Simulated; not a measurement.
# Timings for NiB31As32: PBEsol and HSE06

The system is a supercell of composition NiB31As32 with a charge of −1 per cell. A run at the HSE06 level (64 atoms, 1×1×1 shifted k mesh) needed 20 s, on one NVIDIA GB200 GPU and 8 threads of an Arm Neoverse V2. Every run below took under a minute.

Cell: 64 atoms, edges of 9.536 Å, angles of 90°, 13.55 Å³ per atom. Single point with forces, populations and analysis of states, computed with an electronic-structure code. Settings: plane waves to 420 eV with PAW; a 1×1×1 shifted k mesh; no spin polarisation; symmetry off. HSE06 took 20 s on one NVIDIA GB200 GPU and 8 threads of an Arm Neoverse V2. Result: largest force 0.317 eV/Å.

At one k point in this cell, the results of HSE06 may be off.

Starting cell: 64 atoms, edges of 9.536 Å, angles of 90°, 13.55 Å³ per atom. Its atoms' positions may differ from those above. Relaxation of the atoms, run with an electronic-structure code. Further output: populations. Settings: plane waves to 420 eV with PAW; a 1×1×1 shifted k mesh; spin-polarised; symmetry off. PBEsol took 11 s on one NVIDIA GB300 GPU and 8 threads of an Arm Neoverse V2. Result: gap 0.41 eV, net moment 2.00 μB.

The HSE06 run was launched with `dft run in.yaml --threads 8 --pin off --max-ram 118750MiB --runs-dir r --events-out ev --progress --plain --backend cuda --devices 0, --max-vram 170GiB`.

Times are wall-clock times, each measured once on a host shared with other jobs, which makes it rough. Other jobs may have used the GPU too. The program was a development build of December 2026, and later builds may differ in speed. With spin, its times can include a search for a lower state. Gaps lie between the cell's highest filled and lowest empty level on the k mesh. The results hold for the settings shown, and need not be converged.
